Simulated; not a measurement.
# Ga2As3: results and run times by method

Ga2As3 has 5 atoms, and is taken here as neutral and with spin multiplicity 2. A run at the MP2/def2-TZVP level (240 basis functions) needed 94 s, on 4 threads of an Intel Xeon at 2.5 GHz, building on an earlier run.

Neighbour distances: As–As 2.38 Å, Ga–As 2.56 Å. Single points, computed with an electronic-structure code. Settings: def2-TZVP (240 functions); unrestricted; no search from other starts; started from an earlier run. Each one ran with 4 threads of an Intel Xeon at 2.5 GHz.
- PBE-D4 (also forces): 13 s; energy −10555.89459 hartree, dipole 0.80 D
- r²SCAN-D4: 31 s; energy −10557.40509 hartree
- HF: 88 s; energy −10549.16897 hartree
- LC-ωPBE: 56 s; energy −10555.96307 hartree
- PBE0-D4: 35 s; energy −10556.14188 hartree
- MP2 (45 frozen orbitals): 94 s; energy −10550.36853 hartree, correlation energy −1.19956 hartree

No ratio to PBE-D4 is drawn for the higher levels, since the runs differ in settings. ⟨S²⟩ of the unrestricted determinant reaches 1.46, against 0.75 for a pure spin state.

The MP2 run was launched with `dft run in.yaml --threads 4 --pin off --events-out ev --progress --plain --max-ram 4787MiB`.

Times are wall-clock times, each measured once on a host shared with other jobs, which makes it rough. The program was a development build of December 2026, and later builds may differ in speed. The results hold for the settings shown, and need not be converged.
